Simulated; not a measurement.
# Timings for LaB63N63: r²SCAN and HSE06

The system is a supercell of composition LaB63N63. A run at the HSE06 level (127 atoms, 1×1×1 shifted k mesh) took 44 s, on one NVIDIA H100 GPU and 4 threads of an AMD EPYC 7R13 (Zen 3).

Cell: 127 atoms, edges of 9.953, 9.953 and 12.991 Å, angles of 90°, 90° and 120°, 8.78 Å³ per atom. Single points with forces, computed with an electronic-structure code. Settings: a 1×1×1 shifted k mesh; spin-polarised; total moment held. Each one ran with one NVIDIA H100 GPU and 4 threads of an AMD EPYC 7R13 (Zen 3).
- r²SCAN (plane waves to 500 eV with PAW (an earlier set)): 5.0 s; gap 0.85 eV, largest force 0.253 eV/Å, net moment 1.00 μB
- HSE06 (plane waves to 420 eV with PAW (an earlier set)): 44 s; gap 1.25 eV, largest force 0.314 eV/Å, net moment 1.00 μB

No cost ratio is given, since the runs differ in settings.

Times are wall-clock times, each measured once on a host shared with other jobs, which makes it rough. Other jobs may have used the GPU too. The times of the program are those of a development build of December 2026. With spin, its times can include a search for a lower state. Gaps lie between the cell's highest filled and lowest empty level on the k mesh. The 1×1×1 mesh is coarse, and a denser one would cost more. The results hold for the settings shown, and need not be converged.
